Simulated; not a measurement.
# The cost of calculations on BP2H6F

BP2H6F (SMILES F[BH2-][PH2+]P) has 10 atoms, and is taken here as neutral and with spin multiplicity 1. A run at the CCSD(T)/def2-SVP level (94 basis functions) took 20 s, on 1 thread of an AMD EPYC (Zen 3). Every run below took under a minute.

Neighbour distances include: P–P 2.25 Å, B–P 2.13 Å, B–F 1.38 Å, P–H 1.43 to 1.44 Å. Single points, computed with an electronic-structure code. Each one ran with 1 thread of an AMD EPYC (Zen 3).
- PBE0 (def2-TZVPD, 217 functions; also forces): 29 s; energy −810.71400 hartree, HOMO–LUMO gap 6.66 eV, dipole 4.15 D
- MP2 (def2-TZVPP, 230 functions; 12 frozen orbitals): 23 s; energy −809.88309 hartree, correlation energy −0.69270 hartree
- CCSD(T) (def2-SVP, 94 functions; 12 frozen orbitals): 20 s; energy −809.40634 hartree, correlation energy −0.61009 hartree

No ratio to PBE0/def2-TZVPD is drawn for MP2/def2-TZVPP or CCSD(T)/def2-SVP, since the runs differ in settings.

Another geometry was used too. Neighbour distances include: P–P 2.15 Å, B–P 2.09 Å, B–F 1.36 Å, P–H 1.39 to 1.40 Å. Single point, run with an electronic-structure code. Settings: def2-SVP (94 functions); no search from other starts. r²SCAN-D4 took 5.7 s on 1 thread of an AMD EPYC (Zen 3). Result: energy −810.60073 hartree.

The CCSD(T)/def2-SVP run was launched with `dft run input.yaml --threads 1 --pin off --max-ram 2610MiB --events-out events.jsonl --progress --plain --runs-dir runs`.

Each time is the wall time of a single run on a shared host, where other jobs can slow it. The program was a development build of December 2026, and later builds may differ in speed. Unless noted, its times include a search for a lower state from other starts. Results belong to these settings; their convergence is not shown here.
